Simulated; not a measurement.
Timings for C6H18W: PBE and ωB97X

C6H18W has 25 atoms, and is taken here with a charge of −1 and with spin multiplicity 2. A run at the ωB97X/x2c-TZVPPall level (535 basis functions) took 32 s, on one NVIDIA H100 GPU and 4 threads of an AMD EPYC 7R13 (Zen 3). Every run below took under a minute.

Neighbour distances: W–C 2.13 to 2.18 Å, C–H 1.09 to 1.10 Å. Single points, run with an electronic-structure code. Settings: unrestricted. Hardware for each run: one NVIDIA H100 GPU and 4 threads of an AMD EPYC 7R13 (Zen 3).

Method          Basis                         Energy (hartree)  Wall time  Notes
PBE-D3(BJ)-ATM  def2-SVPD (299 functions)     −306.04695        7.0 s      core potential
ωB97X           x2c-TZVPPall (535 functions)  −16386.02051      32 s       also forces

No ratio is drawn from the two times, since the runs differ in settings.

The ωB97X/x2c-TZVPPall run was launched with:
    dft run in.yaml --threads 4 --pin off --events-out ev --progress --plain --max-ram 66560MiB --backend cuda --devices 0, --max-vram 37GiB

Times are wall-clock times, each measured once on a shared host, where other jobs can slow it. Other jobs may have used the GPU too. The program was a development build of December 2026, and later builds may differ in speed. Unless noted, its times include a search for a lower state from other starts. The results hold for the settings shown, and need not be converged.
